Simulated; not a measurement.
# Timings for TlGaBr2: PBE and r²SCAN

The system is a crystal of composition TlGaBr2. A run at the r²SCAN level (4 atoms, 6×6×6 k mesh) took 12 s, on 1 thread of an Intel Xeon 6975P-C (Granite Rapids). Every run below took under a minute.

Starting cell: 4 atoms, space group R3m, edges of 8.539 Å, angles of 30.1°, 34.70 Å³ per atom. Relaxation of cell and atoms, run with an electronic-structure code. Settings: plane waves to 420 eV with PAW; a 6×6×6 k mesh; no spin polarisation. PBE took 34 s on 1 thread of an Intel Xeon 6975P-C (Granite Rapids). Result: relaxed volume 35.28 Å³/atom, gap 2.08 eV.

Another cell: 4 atoms, space group R3m, edges of 8.504 Å, angles of 30.6°, 35.28 Å³ per atom. Single point with forces and stress, run with an electronic-structure code. Settings: plane waves to 500 eV with PAW; a 6×6×6 k mesh; no spin polarisation. r²SCAN took 12 s on 1 thread of an Intel Xeon 6975P-C (Granite Rapids). Result: gap 2.43 eV, pressure −0.7 GPa, largest force 0.035 eV/Å.

The r²SCAN run was launched with `dft run input.yaml --threads 1 --pin off --max-ram 2560MiB --backend cpu --events-out ev --progress --plain --runs-dir out`.

Each time is the wall time of a single run on a shared host, where other jobs can slow it. The times of the program are those of a development build of December 2026. Gaps are read on the k mesh, which can miss the band edges. The results hold for the settings shown, and need not be converged.
